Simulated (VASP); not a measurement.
# How long does r²SCAN take for ZrZnS3O12?

The system is a periodic cell of composition ZrZnS3O12. A run at the r²SCAN level (34 atoms, 3×3×3 k mesh) finished in 30 min in VASP, with 1 MPI rank on an Intel Xeon 6975P-C (Granite Rapids).

Cell: 34 atoms, space group R3c, edges of 9.138 Å, angles of 57.9°, 15.11 Å³ per atom. Single points with forces, stress and field gradients, computed with VASP 6.6.1. Settings: a 3×3×3 k mesh; no spin polarisation.

| Method | Basis | Gap (eV) | Pressure (GPa) | Largest force (eV/Å) | Wall time | Hardware |
| --- | --- | --- | --- | --- | --- | --- |
| PBE | PAW (O_h, S, Zn, Zr_sv), 1000 eV | 4.05 | −1.0 | 0.434 | 63 min | 1 MPI rank, Intel Xeon |
| r²SCAN | PAW (O, S, Zn, Zr_sv), 520 eV | 4.53 | −5.1 | 0.914 | 30 min | 1 MPI rank, Intel Xeon 6975P-C (Granite Rapids) |

No ratio is drawn from the two times, since the runs differ in hardware and settings. The time of r²SCAN includes a first step with PBE, which took 8.5 min.

Each step of the r²SCAN run was launched with `mpirun -np 1 vasp_std > vasp.out`.

Each time is the wall time of a single run on a host shared with other jobs, which makes it rough. Gaps are read on the k mesh, which can miss the band edges. Results belong to these settings; their convergence is not shown here.
